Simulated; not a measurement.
# Timings for Y3Ni: PBE and r²SCAN

The system is a crystal of composition Y3Ni. A relaxation of cell and atoms at the r²SCAN level (4 atoms, 10×10×10 k mesh) needed 70 s, on 1 thread of a virtual AMD Turin (Zen 5). Every run below took under five minutes.

Starting cell: 4 atoms, space group Pm-3m, edges of 4.726 Å, angles of 90°, 26.40 Å³ per atom. Relaxations of cell and atoms, run with an electronic-structure code. Settings: a 10×10×10 k mesh; no spin polarisation.

| Method | Basis | Relaxed volume (Å³/atom) | Gap (eV) | Wall time | Hardware |
| --- | --- | --- | --- | --- | --- |
| PBE | PAW, 420 eV | 25.33 | none | 25 s | 1 thread, Intel Xeon Platinum 8581C (Emerald Rapids) |
| r²SCAN | PAW, 500 eV | 25.18 | none | 70 s | 1 thread, virtual AMD Turin (Zen 5) |

No cost ratio is given, since the runs differ in hardware and settings.

The r²SCAN run was launched with `dft run input.yaml --threads 1 --pin off --max-ram 3072MiB --backend cpu --events-out ev --progress --plain --runs-dir out`.

Times are wall-clock times, each measured once on a shared host, where other jobs can slow it. The program was a development build of December 2026, and later builds may differ in speed. Results belong to these settings; their convergence is not shown here.
